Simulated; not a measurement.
# NO: results and run times by method

NO has 2 atoms, and is taken here as neutral and with spin multiplicity 6, which need not be its ground state. A run at the CCSD(T)/def2-QZVPP level (114 basis functions) needed 9.5 s, on 4 threads of an Intel Xeon 6975P-C (Granite Rapids).

Neighbour distances: N–O 1.40 Å. The geometry need not be a minimum. Single points, run with an electronic-structure code.

| Method | Basis | Energy (hartree) | Correlation energy (hartree) | Wall time | Hardware | Notes |
| --- | --- | --- | --- | --- | --- | --- |
| PBE | 6-31G (18 functions) | −129.21094 | – | 1.1 s | 1 thread, AMD EPYC 7B13 (Zen 3) | unrestricted |
| revPBE | 6-31G (18 functions) | −129.31942 | – | 1.0 s | 1 thread, AMD EPYC 7B13 (Zen 3) | unrestricted |
| r²SCAN | 6-31G (18 functions) | −129.30398 | – | 1.6 s | 1 thread, AMD EPYC 7B13 (Zen 3) | unrestricted |
| HF | 6-31G (18 functions) | −128.83450 | – | 0.15 s | 1 thread, AMD EPYC 7B13 (Zen 3) | unrestricted |
| B3LYP | 6-31G (18 functions) | −129.35500 | – | 0.93 s | 1 thread, AMD EPYC 7B13 (Zen 3) | unrestricted |
| HSE06 | 6-31G (18 functions) | −129.21652 | – | 1.4 s | 1 thread, AMD EPYC 7B13 (Zen 3) | unrestricted |
| ωB97M-V | 6-31G (18 functions) | −129.31785 | – | 2.7 s | 1 thread, AMD EPYC 7B13 (Zen 3) | unrestricted |
| B2PLYP | 6-31G (18 functions) | −129.21849 | – | 1.6 s | 1 thread, AMD EPYC 7B13 (Zen 3) | 2 frozen orbitals; unrestricted |
| MP2 | 6-31G (18 functions) | −128.92844 | −0.09394 | 0.18 s | 1 thread, AMD EPYC 7B13 (Zen 3) | 2 frozen orbitals; unrestricted |
| RPA@PBE | 6-31G (18 functions) | −129.03594 | −0.22513 | 1.6 s | 1 thread, AMD EPYC 7B13 (Zen 3) | 2 frozen orbitals; unrestricted |
| FIC-NEVPT4(SD)(5,9) | 6-31G (18 functions) | −128.94338 | – | 3.7 s | 1 thread, AMD EPYC 7B13 (Zen 3) | frozen core; restricted open-shell |
| CCSD(T) | 6-31G (18 functions) | −128.94974 | −0.11524 | 0.54 s | 1 thread, AMD EPYC 7B13 (Zen 3) | 2 frozen orbitals; unrestricted |
| CCSD(T) | def2-QZVPP (114 functions) | −129.24344 | −0.33042 | 9.5 s | 4 threads, Intel Xeon 6975P-C (Granite Rapids) | 2 frozen orbitals; unrestricted |
| CCSDT | 6-31G (18 functions) | −128.95174 | −0.11723 | 2.0 s | 1 thread, AMD EPYC 7B13 (Zen 3) | no frozen orbitals; unrestricted |
| CCSDT(Q) | 6-31G (18 functions) | −128.95022 | −0.11571 | 2.9 s | 1 thread, AMD EPYC 7B13 (Zen 3) | 2 frozen orbitals; unrestricted |
| CCSDTQ | 6-31G (18 functions) | −128.95023 | −0.11572 | 37 s | 1 thread, AMD EPYC 7B13 (Zen 3) | 2 frozen orbitals; unrestricted |
| full CI | 6-31G (18 functions) | −128.95013 | – | 52 s | 1 thread, AMD EPYC 7B13 (Zen 3) | 2 frozen orbitals; restricted open-shell |
| full CI | 6-31G (18 functions) | −128.95013 | – | 14 s | 1 × NVIDIA H100 + 1 thread, AMD EPYC 7R13 (Zen 3) | 2 frozen orbitals; restricted open-shell |

No ratio to PBE/6-31G is drawn for the higher levels, because of different hardware or settings or searches for a lower state. Some correlated runs don't start from the lowest Hartree–Fock determinant. CCSDTQ/6-31G lies 0.49 millihartree below CCSD(T)/6-31G.

The CCSD(T)/def2-QZVPP run was launched with `dft run in.yaml --threads 4 --pin off --events-out ev --progress --plain --max-ram 9574MiB`.

Times are wall-clock times, each measured once on a shared host, where other jobs can slow it. Other jobs may have used the GPU too. The times of the program are those of a development build of December 2026. Unless noted, its times include a search for a lower state from other starts. Results belong to these settings; their convergence is not shown here.
